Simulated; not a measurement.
# Timings for Si2H6OF: r²SCAN, CCSD(T) and more

Si2H6OF (SMILES O[SiH2][F+][SiH3]) has 10 atoms, and is taken here with a charge of +1 and with spin multiplicity 1. A run at the CCSD(T)/def2-SVP level (94 basis functions) finished in 7.8 s, on 1 thread of an Arm Neoverse V1. Every run below took under a minute.

Neighbour distances: Si–F 1.81 to 1.84 Å, Si–O 1.63 Å, Si–H 1.47 to 1.48 Å, O–H 0.98 Å. Single points, run with an electronic-structure code. Each one ran with 1 thread of an Arm Neoverse V1.
- PBE0 (def2-TZVPD, 220 functions; also forces): 13 s; energy −757.14488 hartree, HOMO–LUMO gap 8.70 eV
- MP2 (def2-TZVPP, 230 functions; 12 frozen orbitals): 7.2 s; energy −756.34634 hartree, correlation energy −0.72989 hartree
- CCSD(T) (def2-SVP, 94 functions; 12 frozen orbitals): 7.8 s; energy −755.80226 hartree, correlation energy −0.62200 hartree

No ratio to PBE0/def2-TZVPD is drawn for MP2/def2-TZVPP or CCSD(T)/def2-SVP, since the runs differ in settings.

Another geometry was used too. Neighbour distances: Si–F 1.74 to 2.03 Å, Si–O 1.57 Å, Si–H 1.44 to 1.45 Å, O–H 0.96 Å. Single point, computed with an electronic-structure code. Settings: def2-SVP (94 functions); no search from other starts. r²SCAN-D4 took 2.4 s on 1 thread of an Arm Neoverse V1. Result: energy −756.99675 hartree.

The CCSD(T)/def2-SVP run was launched with `dft run input.yaml --threads 1 --pin off --max-ram 2610MiB --events-out events.jsonl --progress --plain --runs-dir runs`.

Times are wall-clock times, each measured once on a host shared with other jobs, which makes it rough. The times of the program are those of a development build of December 2026. Unless noted, its times include a search for a lower state from other starts. Results belong to these settings; their convergence is not shown here.
